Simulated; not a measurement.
# The cost of calculations on CH4FGeIn

CH4FGeIn (SMILES [CH3][GeH-][In+][F]) has 8 atoms, and is taken here as neutral and with spin multiplicity 1. A run at the r²SCAN-D4/def2-SVP level (106 basis functions) finished in 1.4 s, on 2 threads of an Intel Xeon Platinum 8488C (Sapphire Rapids).

Neighbour distances include: In–Ge 3.03 Å, In–F 2.17 Å, Ge–C 2.04 Å, Ge–H 1.60 Å. Single points, computed with an electronic-structure code. Each one ran with 2 threads of an Intel Xeon Platinum 8488C (Sapphire Rapids).

| Method | Basis | Energy (hartree) | HOMO–LUMO gap (eV) | Wall time | Notes |
| --- | --- | --- | --- | --- | --- |
| r²SCAN-D4 | def2-SVP (106 functions) | −2407.15301 | 2.92 | 1.4 s | no search from other starts; core potential |
| HF | STO-3G (59 functions) | −7872.33210 | – | 0.91 s |  |

No cost ratio is given, since the runs differ in settings.

The r²SCAN-D4/def2-SVP run was launched with `dft run input.yaml --threads 2 --pin off --max-ram 4350MiB --events-out events.jsonl --progress --plain --runs-dir runs`.

Times are wall-clock times, each measured once on a host shared with other jobs, which makes it rough. The program was a development build of December 2026, and later builds may differ in speed. Unless noted, its times include a search for a lower state from other starts. Results belong to these settings; their convergence is not shown here.
